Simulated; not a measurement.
# Be6S6: results and run times by method

Be6S6 has 12 atoms, and is taken here with a charge of −1 and with spin multiplicity 2. A run at the PBE0-D4/def2-SVP level (162 basis functions) needed 13 s, on 4 threads of an Arm Neoverse V1. Every run below took under a minute.

Neighbour distances: Be–S 1.95 to 2.23 Å, Be–Be 2.37 Å. Single points, computed with an electronic-structure code. Settings: def2-SVP (162 functions); unrestricted; no search from other starts. Hardware for each run: 4 threads of an Arm Neoverse V1.
- PBE-D4 (started from an earlier run): 7.5 s; energy −2476.31812 hartree
- CAM-B3LYP-D4 (started from an earlier run): 16 s; energy −2477.44840 hartree
- PBE0-D4: 13 s; energy −2476.54905 hartree

No ratio to PBE-D4 is drawn for CAM-B3LYP-D4 or PBE0-D4, because of different settings or a start from an earlier run. The highest filled level lies above zero in at least one run, where the extra charge is then held only by the finite basis.

The PBE0-D4 run was launched with `dft run in.yaml --threads 4 --pin off --events-out ev --progress --plain --max-ram 4787MiB`.

Each time is the wall time of a single run on a shared host, where other jobs can slow it. The program was a development build of December 2026, and later builds may differ in speed. The results hold for the settings shown, and need not be converged.
